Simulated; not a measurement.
# C2H4Al: results and run times by method

C2H4Al (SMILES [CH]1=[CH][AlH2-]1) has 7 atoms, and is taken here with a charge of −1 and with spin multiplicity 1. A run at the CCSD(T)/def2-SVPD level (96 basis functions) took 4.2 s, on 1 thread of an Arm Neoverse V2. Every run below took under ten seconds.

Neighbour distances: Al–C 1.95 Å, C–C 1.35 Å, Al–H 1.63 Å, C–H 1.11 Å. Single points, run with an electronic-structure code. Hardware for each run: 1 thread of an Arm Neoverse V2.
- PBE0 (def2-TZVPD, 153 functions; also forces): 3.9 s; energy −320.82453 hartree, HOMO–LUMO gap 4.70 eV
- MP2 (def2-TZVPPD, 190 functions; 7 frozen orbitals): 3.0 s; energy −320.37920 hartree, correlation energy −0.42661 hartree
- CCSD(T) (def2-SVPD, 96 functions; 7 frozen orbitals): 4.2 s; energy −320.20131 hartree, correlation energy −0.41662 hartree

No ratio to PBE0/def2-TZVPD is drawn for MP2/def2-TZVPPD or CCSD(T)/def2-SVPD, since the runs differ in settings.

Another geometry was used too. Neighbour distances: Al–C 1.96 Å, C–C 1.38 Å, Al–H 1.61 Å, C–H 1.12 Å. Single point, run with an electronic-structure code. Settings: def2-SVPD (96 functions); no search from other starts. r²SCAN-D4 took 1.6 s on 1 thread of an Arm Neoverse V2. Result: energy −320.79625 hartree.

The CCSD(T)/def2-SVPD run was launched with `dft run input.yaml --threads 1 --pin off --max-ram 2610MiB --events-out events.jsonl --progress --plain --runs-dir runs`.

Each time is the wall time of a single run on a shared host, where other jobs can slow it. The times of the program are those of a development build of December 2026. Unless noted, its times include a search for a lower state from other starts. Results belong to these settings; their convergence is not shown here.
